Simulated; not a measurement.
# Timings for BSiH2O3Br: HF and r²SCAN

BSiH2O3Br (SMILES O=BO[SiH](O)Br) has 8 atoms, and is taken here as neutral and with spin multiplicity 1. A run at the r²SCAN-D4/def2-SVP level (116 basis functions) needed 2.3 s, on 2 threads of an Intel Xeon Platinum 8259CL (Cascade Lake). Every run below took under ten seconds.

Neighbour distances include: Si–Br 2.19 Å, Si–O 1.60 to 1.61 Å, B–O 1.20 to 1.28 Å, Si–H 1.45 Å. Single points, run with an electronic-structure code. Each one ran with 2 threads of an Intel Xeon Platinum 8259CL (Cascade Lake).
- r²SCAN-D4 (def2-SVP, 116 functions; no search from other starts): 2.3 s; energy −3114.84685 hartree, HOMO–LUMO gap 7.99 eV
- HF (STO-3G, 49 functions): 0.58 s; energy −3077.51797 hartree

No ratio is drawn from the two times, since the runs differ in settings.

The r²SCAN-D4/def2-SVP run was launched with `dft run input.yaml --threads 2 --pin off --max-ram 4350MiB --events-out events.jsonl --progress --plain --runs-dir runs`.

Times are wall-clock times, each measured once on a shared host, where other jobs can slow it. The program was a development build of December 2026, and later builds may differ in speed. Unless noted, its times include a search for a lower state from other starts. The results hold for the settings shown, and need not be converged.
